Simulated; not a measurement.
How long does CCSD(T) take for GeSiNH5F2?

GeSiNH5F2 (SMILES F[SiH2][NH][GeH2][F]) has 10 atoms, and is taken here as neutral and with spin multiplicity 1. A run at the CCSD(T)/def2-SVP level (117 basis functions) finished in 17 s, on 2 threads of an Intel Xeon Platinum 8259CL (Cascade Lake).

Neighbour distances include: Ge–F 1.75 Å, Ge–N 1.82 Å, Si–F 1.63 Å, Si–N 1.72 Å. Single points, run with an electronic-structure code. Hardware for each run: 2 threads of an Intel Xeon Platinum 8259CL (Cascade Lake).

Method   Basis                       Energy (hartree)  Correlation energy (hartree)  Wall time  Notes
MP2      def2-TZVPP (253 functions)  −2621.91198       −1.08893                      8.1 s      17 frozen orbitals
CCSD(T)  def2-SVP (117 functions)    −2621.03398       −0.91390                      17 s       17 frozen orbitals

No ratio is drawn from the two times, since the runs differ in settings.

Another geometry was used too. Neighbour distances include: Ge–F 1.75 Å, Ge–N 1.81 Å, Si–F 1.61 Å, Si–N 1.72 Å. Single point, computed with an electronic-structure code. Settings: def2-SVP (117 functions); no search from other starts. r²SCAN-D4 took 2.1 s on 2 threads of an Intel Xeon Platinum 8259CL (Cascade Lake). Result: energy −2623.36170 hartree, HOMO–LUMO gap 6.27 eV.

The CCSD(T)/def2-SVP run was launched with:
    dft run input.yaml --threads 2 --pin off --max-ram 4350MiB --events-out events.jsonl --progress --plain --runs-dir runs

Times are wall-clock times, each measured once on a shared host, where other jobs can slow it. The times of the program are those of a development build of December 2026. Unless noted, its times include a search for a lower state from other starts. Results belong to these settings; their convergence is not shown here.
